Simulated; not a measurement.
# C4H7Cl: results and run times by method

C4H7Cl has 12 atoms, and is taken here with a charge of −1 and with spin multiplicity 2. A run at the PBE0/def2-TZVPD level (257 basis functions) finished in 24 s, on 2 threads of an Arm Neoverse V2.

Neighbour distances: C–Cl 1.79 Å, C–C 1.50 to 1.51 Å, C–H 1.09 to 1.10 Å. Single point, computed with an electronic-structure code. Settings: def2-TZVPD (257 functions); unrestricted; no search from other starts. PBE0 took 24 s on 2 threads of an Arm Neoverse V2. Result: energy −616.49749 hartree.

Another geometry was used too. Neighbour distances: C–Cl 1.60 Å, C–C 1.40 to 1.71 Å, C–H 1.00 to 1.13 Å. The geometry need not be a minimum. Single point with forces, computed with an electronic-structure code. Settings: x2c-TZVPPall (264 functions); unrestricted. SVWN5 took 7.5 s on 4 threads of an Arm Neoverse V2. Result: energy −615.25501 hartree.

The PBE0/def2-TZVPD run was launched with `dft run input.yaml --threads 2 --pin off --max-ram 5220MiB --events-out events.jsonl --progress --plain --runs-dir runs`.

Each time is the wall time of a single run on a host shared with other jobs, which makes it rough. The times of the program are those of a development build of December 2026. Unless noted, its times include a search for a lower state from other starts. Results belong to these settings; their convergence is not shown here.
